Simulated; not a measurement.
# What PBE and CCSD(T) cost for BHSe

BHSe has 3 atoms, and is taken here with a charge of +1 and with spin multiplicity 2. A run at the CCSD(T)/def2-QZVPP level (176 basis functions) finished in 79 s, on 1 thread of an Arm Neoverse V1. Every run below took under five minutes.

Neighbour distances: B–Se 1.97 Å, Se–H 1.48 Å. Single points, run with an electronic-structure code. Settings: def2-QZVPP (176 functions). Each run used 1 thread of an Arm Neoverse V1.

| Method | Energy (hartree) | Correlation energy (hartree) | Wall time | Notes |
| --- | --- | --- | --- | --- |
| BLYP | −2426.66704 | – | 18 s | unrestricted |
| PBE | −2426.23092 | – | 12 s | unrestricted |
| B97M-V | −2426.19879 | – | 18 s | unrestricted |
| r²SCAN | −2426.60177 | – | 11 s | unrestricted |
| HF | −2424.77611 | – | 9.5 s | unrestricted |
| B3LYP | −2426.66785 | – | 8.5 s | unrestricted |
| PBE0 | −2426.30555 | – | 8.0 s | unrestricted |
| ωB97M-V | −2426.47461 | – | 21 s | unrestricted |
| B2PLYP | −2426.19026 | – | 14 s | 15 frozen orbitals; unrestricted |
| CCSD(T) | −2425.02588 | −0.25264 | 79 s | 15 frozen orbitals; restricted open-shell |

No ratio to PBE is drawn for the higher levels, because of different settings or searches for a lower state.

The CCSD(T) run was launched with `dft run in.yaml --threads 1 --pin off --events-out ev --progress --plain --max-ram 2393MiB`.

Each time is the wall time of a single run on a shared host, where other jobs can slow it. The program was a development build of December 2026, and later builds may differ in speed. Unless noted, its times include a search for a lower state from other starts. Results belong to these settings; their convergence is not shown here.
